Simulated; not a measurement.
# CaGe2 at 2 levels of theory: results, times and hardware

The system is a crystal of composition CaGe2. A run at the r²SCAN level (6 atoms, 10×6×8 k mesh) finished in 37 s, on 4 threads of an AMD EPYC 9R45 (Zen 5). Every run below took under a minute.

Cell: 6 atoms, space group Pmmn, edges of 4.006, 6.436 and 5.700 Å, angles of 90°, 24.49 Å³ per atom. Single points with forces and stress, computed with an electronic-structure code. Settings: no spin polarisation. Each one ran with 4 threads of an AMD EPYC 9R45 (Zen 5).
- PBE (plane waves to 420 eV with PAW; 4×4×4 mesh): 1.2 s; no gap, pressure 0.2 GPa, largest force 0.051 eV/Å
- r²SCAN (plane waves to 500 eV with PAW; 10×6×8 mesh; also bands on a path, DOS, Bader charges, populations and fields on a grid): 37 s; no gap, pressure −1.4 GPa, largest force 0.185 eV/Å

No cost ratio is given, since the runs differ in settings.

The r²SCAN run was launched with `dft run input.yaml --threads 4 --pin off --max-ram 8192MiB --backend cpu --events-out ev --progress --plain --runs-dir out`.

Times are wall-clock times, each measured once on a host shared with other jobs, which makes it rough. The times of the program are those of a development build of December 2026. Results belong to these settings; their convergence is not shown here.
